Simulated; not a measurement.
# The cost of calculations on C2MgN

C2MgN (SMILES [C]1=[N+]=[C-][Mg]1) has 4 atoms, and is taken here as neutral and with spin multiplicity 2. A run at the r²SCAN-D4/def2-SVP level (60 basis functions) took 1.7 s, on 1 thread of an Intel Xeon 6975P-C (Granite Rapids).

Neighbour distances: Mg–C 2.11 Å, C–N 1.28 Å. Single points, computed with an electronic-structure code. Settings: unrestricted. Each one ran with 1 thread of an Intel Xeon 6975P-C (Granite Rapids).

| Method | Basis | Energy (hartree) | Wall time | Notes |
| --- | --- | --- | --- | --- |
| r²SCAN-D4 | def2-SVP (60 functions) | −330.53678 | 1.7 s | no search from other starts |
| HF | STO-3G (24 functions) | −325.40599 | 0.52 s |  |

No cost ratio is given, since the runs differ in settings. ⟨S²⟩ of the unrestricted determinant reaches 1.67, against 0.75 for a pure spin state.

The r²SCAN-D4/def2-SVP run was launched with `dft run input.yaml --threads 1 --pin off --max-ram 2610MiB --events-out events.jsonl --progress --plain --runs-dir runs`.

Each time is the wall time of a single run on a host shared with other jobs, which makes it rough. The program was a development build of December 2026, and later builds may differ in speed. Unless noted, its times include a search for a lower state from other starts. The results hold for the settings shown, and need not be converged.
